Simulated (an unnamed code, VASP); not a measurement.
# WSeS: results and run times by method

The system is a crystal of composition WSeS. A relaxation of cell and atoms at the r²SCAN+rVV10 level (6 atoms, 6×6×4 k mesh) finished in 72 s in the unnamed code, on 2 threads of an Arm Neoverse V2.

Starting cell: 6 atoms, space group P4/nmm, edges of 4.041, 4.041 and 6.382 Å, angles of 90°, 17.37 Å³ per atom. Relaxation of cell and atoms, computed with the unnamed code. Settings: plane waves to 500 eV with PAW; a 6×6×4 k mesh; no spin polarisation. r²SCAN+rVV10 took 72 s on 2 threads of an Arm Neoverse V2. Result: relaxed volume 17.92 Å³/atom, no gap.

The cell is the same as at the start above. Single point with forces, stress and fields on a grid, run with VASP 6.6.1. Settings: plane waves to 500 eV with PAW (S, Se, W_sv); a 6×6×4 k mesh; no spin polarisation; PBEsol. Result: no gap, pressure 0.3 GPa, largest force 0.018 eV/Å.

The r²SCAN+rVV10 run was launched with `dft run input.yaml --threads 2 --pin off --max-ram 2211MiB --backend cpu --events-out ev --progress --plain --runs-dir out`.

Each time is the wall time of a single run on a host shared with other jobs, which makes it rough. The unnamed code was a development build of December 2026, and later builds may differ in speed. Results belong to these settings; their convergence is not shown here.
